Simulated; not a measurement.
# Timings for C4H4ClN3: HF and r²SCAN

C4H4ClN3 (SMILES Cc1cnnc(Cl)n1) has 12 atoms, and is taken here as neutral and with spin multiplicity 1. A run at the r²SCAN-D4/def2-SVP level (136 basis functions) finished in 1.8 s, on 4 threads of an Arm Neoverse V1.

Neighbour distances include: C–Cl 1.70 Å, N–N 1.30 Å, C–N 1.32 to 1.33 Å, C–C 1.41 to 1.49 Å. Single points, computed with an electronic-structure code. Each one ran with 4 threads of an Arm Neoverse V1.

| Method | Basis | Energy (hartree) | Wall time | Notes |
| --- | --- | --- | --- | --- |
| r²SCAN-D4 | def2-SVP (136 functions) | −778.65666 | 1.8 s | no search from other starts |
| HF | STO-3G (48 functions) | −767.68120 | 0.20 s |  |

No cost ratio is given, since the runs differ in settings.

The r²SCAN-D4/def2-SVP run was launched with `dft run input.yaml --threads 4 --pin off --max-ram 7830MiB --events-out events.jsonl --progress --plain --runs-dir runs`.

Each time is the wall time of a single run on a shared host, where other jobs can slow it. The program was a development build of December 2026, and later builds may differ in speed. Unless noted, its times include a search for a lower state from other starts. Results belong to these settings; their convergence is not shown here.
